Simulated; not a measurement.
# C2H7NOSi: results and run times by method

C2H7NOSi (SMILES OC1C[SiH2]N1) has 12 atoms, and is taken here as neutral and with spin multiplicity 3, which need not be its ground state. A run at the CCSD(T)/cc-pVDZ level (109 basis functions) finished in 94 s, on 4 threads of an Arm Neoverse V1. Every run below took under five minutes.

Neighbour distances include: Si–N 1.72 Å, Si–C 1.88 Å, C–O 1.41 Å, C–N 1.45 Å. Single point, run with an electronic-structure code. Settings: cc-pVDZ (109 functions); restricted open-shell. CCSD(T) (9 frozen orbitals) took 94 s on 4 threads of an Arm Neoverse V1. Result: energy −498.63282 hartree, correlation energy −0.79655 hartree.

Another geometry was used too. Neighbour distances include: Si–N 2.11 Å, Si–C 2.01 Å, C–O 1.58 Å, C–N 1.30 Å. The geometry need not be a minimum. Single point with forces, run with an electronic-structure code. Settings: aug-cc-pVTZ (395 functions); unrestricted. RPBE took 82 s on 4 threads of an Arm Neoverse V1. Result: energy −499.72512 hartree, dipole 3.35 D.

The CCSD(T)/cc-pVDZ run was launched with `dft run in.yaml --threads 4 --pin off --events-out ev --progress --plain --max-ram 10444MiB`.

Each time is the wall time of a single run on a host shared with other jobs, which makes it rough. The program was a development build of December 2026, and later builds may differ in speed. Unless noted, its times include a search for a lower state from other starts. Results belong to these settings; their convergence is not shown here.
